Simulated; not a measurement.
# The cost of calculations on Cu4O2

Cu4O2 has 6 atoms, and is taken here with a charge of −1 and with spin multiplicity 2. A run at the PBE0-D4/def2-TZVPD level (272 basis functions) took 39 s, on 4 threads of an Arm Neoverse V1, building on an earlier run. Every run below took under a minute.

Neighbour distances: Cu–Cu 2.36 to 2.55 Å, Cu–O 1.83 to 1.94 Å. Single points, run with an electronic-structure code. Settings: def2-TZVPD (272 functions); unrestricted; no search from other starts; started from an earlier run. Each one ran with 4 threads of an Arm Neoverse V1.
- PBE-D4: 16 s; energy −6711.64691 hartree
- PBE0-D4: 39 s; energy −6711.56760 hartree

No ratio is drawn from the two times, because of a start from an earlier run. The highest filled level lies above zero in at least one run, where the extra charge is then held only by the finite basis.

The PBE0-D4 run was launched with `dft run in.yaml --threads 4 --pin off --events-out ev --progress --plain --max-ram 4787MiB`.

Each time is the wall time of a single run on a host shared with other jobs, which makes it rough. The program was a development build of December 2026, and later builds may differ in speed. Results belong to these settings; their convergence is not shown here.
